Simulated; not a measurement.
# What PBE and MP2 cost for CoH6O3F3

CoH6O3F3 has 13 atoms, and is taken here as neutral and with spin multiplicity 5, which need not be its ground state. A run at the MP2/def2-TZVP level (267 basis functions) took 17 s, on 4 threads of an Intel Xeon Platinum 8488C (Sapphire Rapids), building on an earlier run. Every run below took under a minute.

Neighbour distances: Co–F 1.79 to 1.87 Å, Co–O 2.12 to 2.19 Å, O–H 0.97 to 0.98 Å. Single points, computed with an electronic-structure code. Settings: unrestricted; no search from other starts; started from an earlier run. Each run used 4 threads of an Intel Xeon Platinum 8488C (Sapphire Rapids).

| Method | Basis | Energy (hartree) | Correlation energy (hartree) | Wall time | Notes |
| --- | --- | --- | --- | --- | --- |
| PBE-D4 | def2-TZVP (267 functions) | −1911.20255 | – | 5.5 s |  |
| revPBE-D4 | def2-TZVP (267 functions) | −1911.69310 | – | 5.5 s |  |
| r²SCAN-D4 | def2-TZVP (267 functions) | −1911.72437 | – | 10 s |  |
| HF | STO-3G (54 functions) | −1885.59059 | – | 1.0 s |  |
| B3LYP-D4 | def2-TZVP (267 functions) | −1912.00252 | – | 24 s |  |
| BHLYP-D4 | def2-TZVP (267 functions) | −1911.67816 | – | 27 s |  |
| PBE0-D4 | def2-TZVP (267 functions) | −1911.18862 | – | 24 s |  |
| MP2 | def2-TZVP (267 functions) | −1910.14636 | −1.99224 | 17 s | 11 frozen orbitals |

No ratio to PBE-D4/def2-TZVP is drawn for the higher levels, because of a start from an earlier run.

The MP2/def2-TZVP run was launched with `dft run in.yaml --threads 4 --pin off --events-out ev --progress --plain --max-ram 8704MiB`.

Each time is the wall time of a single run on a host shared with other jobs, which makes it rough. The program was a development build of December 2026, and later builds may differ in speed. The results hold for the settings shown, and need not be converged.
